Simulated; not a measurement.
# The cost of calculations on Cu2F

Cu2F has 3 atoms, and is taken here with a charge of +1 and with spin multiplicity 5, which need not be its ground state. A run at the CCSD(T)/def2-TZVPP level (159 basis functions) finished in 55 s, on 4 threads of an Arm Neoverse N1, building on an earlier run. Every run below took under a minute.

Neighbour distances: Cu–F 1.94 Å. Single points, computed with an electronic-structure code. Settings: unrestricted; no search from other starts. Each run used 4 threads of an Arm Neoverse N1.

| Method | Basis | Energy (hartree) | Correlation energy (hartree) | Wall time | Notes |
| --- | --- | --- | --- | --- | --- |
| PBE-D4 | def2-TZVP (121 functions) | −3379.90150 | – | 4.8 s | started from an earlier run |
| revPBE-D4 | def2-TZVP (121 functions) | −3380.25936 | – | 4.6 s | started from an earlier run |
| r²SCAN-D4 | def2-TZVP (121 functions) | −3380.43367 | – | 16 s | started from an earlier run |
| HF | STO-3G (41 functions) | −3338.91998 | – | 6.0 s |  |
| B3LYP-D4 | def2-TZVP (121 functions) | −3380.60199 | – | 7.0 s | started from an earlier run |
| BHLYP-D4 | def2-TZVP (121 functions) | −3380.40399 | – | 12 s | started from an earlier run |
| ωB97M-V | def2-TZVP (121 functions) | −3380.29200 | – | 29 s | started from an earlier run |
| B2PLYP | def2-TZVP (121 functions) | −3379.83990 | – | 12 s | 19 frozen orbitals; started from an earlier run |
| MP2 | def2-TZVP (121 functions) | −3377.99175 | −0.85018 | 3.4 s | 19 frozen orbitals; started from an earlier run |
| RPA@PBE | def2-TZVP (121 functions) | −3378.26025 | −1.36303 | 6.0 s | 19 frozen orbitals; started from an earlier run |
| CCSD(T) | def2-TZVPP (159 functions) | −3378.11509 | −0.96602 | 55 s | 19 frozen orbitals; started from an earlier run |

No ratio to PBE-D4/def2-TZVP is drawn for the higher levels, because of different settings or a start from an earlier run.

The CCSD(T)/def2-TZVPP run was launched with `dft run in.yaml --threads 4 --pin off --events-out ev --progress --plain --max-ram 3916MiB`.

Times are wall-clock times, each measured once on a host shared with other jobs, which makes it rough. The times of the program are those of a development build of December 2026. The results hold for the settings shown, and need not be converged.
